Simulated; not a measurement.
# What PBE and HSE06 cost for MgSn31O63

The system is a supercell of composition MgSn31O63. A run at the HSE06 level (95 atoms, 1×1×1 k mesh) needed 15 s, on one NVIDIA H100 GPU and 4 threads of an AMD EPYC 7R13 (Zen 3). Every run below took under a minute.

Cell: 95 atoms, edges of 11.626, 11.626 and 13.654 Å, angles of 54°, 54° and 71.9°, 12.71 Å³ per atom. Single points with forces, computed with an electronic-structure code. Settings: no spin polarisation. Hardware for each run: one NVIDIA H100 GPU and 4 threads of an AMD EPYC 7R13 (Zen 3).

| Method | Basis | k mesh | Gap (eV) | Largest force (eV/Å) | Wall time |
| --- | --- | --- | --- | --- | --- |
| PBE | PAW (an earlier set), 420 eV | 1×1×1 shifted | 1.10 | 0.040 | 2.2 s |
| r²SCAN | PAW (an earlier set), 500 eV | 1×1×1 | 1.15 | 0.353 | 2.5 s |
| HSE06 | PAW (an earlier set), 420 eV | 1×1×1 | 2.20 | 0.548 | 15 s |

No ratio to PBE is drawn for r²SCAN or HSE06, since the runs differ in settings.

Times are wall-clock times, each measured once on a host shared with other jobs, which makes it rough. Other jobs may have used the GPU too. The times of the program are those of a development build of December 2026. Gaps lie between the cell's highest filled and lowest empty level on the k mesh. The results hold for the settings shown, and need not be converged.
